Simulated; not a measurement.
# The cost of calculations on Ta3Pb

The system is a crystal of composition Ta3Pb. A run at the r²SCAN level (8 atoms, 7×7×7 k mesh) finished in 87 s, on 1 thread of an Intel Xeon 6975P-C (Granite Rapids), building on an earlier run.

Cell: 8 atoms, space group Pm-3n, edges of 5.332 Å, angles of 90°, 18.94 Å³ per atom. Single point with forces, stress and fields on a grid, computed with an electronic-structure code. Settings: plane waves to 420 eV with PAW; a 4×4×4 k mesh; no spin polarisation. PBE took 3.2 s on 1 thread of an Intel Xeon 6975P-C (Granite Rapids). Result: no gap, pressure 4.1 GPa.

Another cell: 8 atoms, space group Pm-3n, edges of 5.187 Å, angles of 90°, 17.45 Å³ per atom. Single point with forces, stress, bands on a path, DOS, Bader charges, populations and fields on a grid, computed with an electronic-structure code. Settings: plane waves to 500 eV with PAW; a 7×7×7 k mesh; no spin polarisation; started from an earlier run. r²SCAN took 87 s on 1 thread of an Intel Xeon 6975P-C (Granite Rapids). Result: no gap, pressure 19.3 GPa.

The r²SCAN run was launched with `dft run input.yaml --threads 1 --pin off --max-ram 2560MiB --backend cpu --events-out ev --progress --plain --runs-dir out`.

Each time is the wall time of a single run on a host shared with other jobs, which makes it rough. The times of the program are those of a development build of December 2026. The results hold for the settings shown, and need not be converged.
